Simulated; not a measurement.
# What PBE and CCSD(T) cost for CF5NOW

CF5NOW has 9 atoms, and is taken here as neutral and with spin multiplicity 1. A run at the CCSD(T)/def2-SVP level (144 basis functions) needed 81 s, on 4 threads of an Arm Neoverse V2, building on an earlier run.

Neighbour distances: W–F 1.87 Å, W–N 1.95 Å, C–O 1.17 Å, C–N 1.22 Å. Single points, computed with an electronic-structure code. Settings: core potential. Each one ran with 4 threads of an Arm Neoverse V2.

| Method | Basis | Energy (hartree) | Correlation energy (hartree) | HOMO–LUMO gap (eV) | Dipole (D) | Wall time | Notes |
| --- | --- | --- | --- | --- | --- | --- | --- |
| PBE-D4 | def2-TZVP (288 functions) | −734.41166 | – | 3.54 | – | 3.2 s | no search from other starts; started from an earlier run |
| revPBE-D4 | def2-TZVP (288 functions) | −734.87644 | – | 3.55 | – | 3.2 s | no search from other starts; started from an earlier run |
| r²SCAN-D4 | def2-TZVP (288 functions) | −734.75771 | – | 3.83 | – | 6.5 s | no search from other starts; started from an earlier run |
| HSE06-D4 | def2-TZVP (288 functions) | −734.27496 | – | 4.72 | – | 6.0 s | no search from other starts; started from an earlier run |
| LC-ωPBE | def2-TZVP (288 functions) | −734.59420 | – | 10.15 | – | 4.6 s | no search from other starts; started from an earlier run |
| PBE0-D4 | def2-TZVP (288 functions) | −734.30295 | – | 5.48 | 1.75 | 8.0 s | no search from other starts; started from an earlier run; also forces |
| PBE0-DH | def2-SVP (144 functions) | −733.30358 | – | – | – | 11 s | 8 frozen orbitals; also forces |
| MP2 | def2-TZVP (288 functions) | −733.54463 | −2.27161 | – | – | 7.5 s | 8 frozen orbitals; no search from other starts; started from an earlier run |
| RPA@PBE | def2-TZVP (288 functions) | −734.40547 | −3.31199 | – | – | 14 s | 8 frozen orbitals; no search from other starts; started from an earlier run |
| CCSD(T) | def2-SVP (144 functions) | −732.20957 | −1.80228 | – | – | 81 s | 8 frozen orbitals; no search from other starts; started from an earlier run |

No ratio to PBE-D4/def2-TZVP is drawn for the higher levels, because of different settings or a start from an earlier run.

The CCSD(T)/def2-SVP run was launched with `dft run in.yaml --threads 4 --pin off --events-out ev --progress --plain --max-ram 4787MiB`.

Times are wall-clock times, each measured once on a shared host, where other jobs can slow it. The times of the program are those of a development build of December 2026. Unless noted, its times include a search for a lower state from other starts. Results belong to these settings; their convergence is not shown here.
